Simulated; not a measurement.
The cost of calculations on C4H3N3OS

C4H3N3OS (SMILES O=CN=Cc1cnsn1) has 12 atoms, and is taken here as neutral and with spin multiplicity 1. A run at the CCSD(T)/def2-SVP level (145 basis functions) took 39 s, on 4 threads of an Arm Neoverse V2. Every run below took under a minute.

Neighbour distances include: N–S 1.64 to 1.66 Å, C–O 1.21 Å, C–N 1.27 to 1.38 Å, C–C 1.44 to 1.47 Å. Single points, computed with an electronic-structure code. Each run used 4 threads of an Arm Neoverse V2.

Method   Basis                       Energy (hartree)  Correlation energy (hartree)  Wall time  Notes
MP2      def2-TZVPP (332 functions)  −790.68051        −1.61796                      11 s       13 frozen orbitals
CCSD(T)  def2-SVP (145 functions)    −789.85410        −1.39833                      39 s       13 frozen orbitals

No ratio is drawn from the two times, since the runs differ in settings.

Another geometry was used too. Neighbour distances include: N–S 1.61 to 1.62 Å, C–O 1.20 Å, C–N 1.26 to 1.34 Å, C–C 1.42 to 1.45 Å. Single point, run with an electronic-structure code. Settings: def2-SVP (145 functions); no search from other starts. r²SCAN-D4 took 1.9 s on 4 threads of an Arm Neoverse V2. Result: energy −791.19616 hartree.

The CCSD(T)/def2-SVP run was launched with:
    dft run input.yaml --threads 4 --pin off --max-ram 7830MiB --events-out events.jsonl --progress --plain --runs-dir runs

Each time is the wall time of a single run on a host shared with other jobs, which makes it rough. The program was a development build of December 2026, and later builds may differ in speed. Unless noted, its times include a search for a lower state from other starts. The results hold for the settings shown, and need not be converged.
